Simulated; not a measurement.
# The cost of calculations on TiZn16Sn15P32

The system is a supercell of composition TiZn16Sn15P32 with a charge of −1 per cell. A run at the HSE06 level (64 atoms, 1×1×1 shifted k mesh) finished in 58 s, on one NVIDIA GB200 GPU and 8 threads of an Arm Neoverse V2.

Cell: 64 atoms, edges of 11.244, 11.244 and 11.281 Å, angles of 90°, 22.28 Å³ per atom. Single point with forces, populations and analysis of states, run with an electronic-structure code. Settings: plane waves to 420 eV with PAW; a 1×1×1 shifted k mesh; spin-polarised; symmetry off. HSE06 took 58 s on one NVIDIA GB200 GPU and 8 threads of an Arm Neoverse V2. Result: largest force 0.489 eV/Å.

At one k point in this cell, the results of HSE06 may be off.

Starting cell: 64 atoms, edges of 11.244, 11.244 and 11.281 Å, angles of 90°, 22.28 Å³ per atom. Its atoms' positions may differ from those above. Relaxation of the atoms, run with an electronic-structure code. Further output: populations. Settings: plane waves to 420 eV with PAW; a 1×1×1 shifted k mesh; spin-polarised; symmetry off. PBEsol took 8.5 s on one NVIDIA GB200 GPU and 8 threads of an Arm Neoverse V2. Result: gap 0.29 eV, net moment 1.00 μB.

The HSE06 run was launched with `dft run in.yaml --threads 8 --pin off --max-ram 118750MiB --runs-dir r --events-out ev --progress --plain --backend cuda --devices 0, --max-vram 170GiB`.

Times are wall-clock times, each measured once on a host shared with other jobs, which makes it rough. Other jobs may have used the GPU too. The program was a development build of December 2026, and later builds may differ in speed. With spin, its times can include a search for a lower state. Gaps lie between the cell's highest filled and lowest empty level on the k mesh. The results hold for the settings shown, and need not be converged.
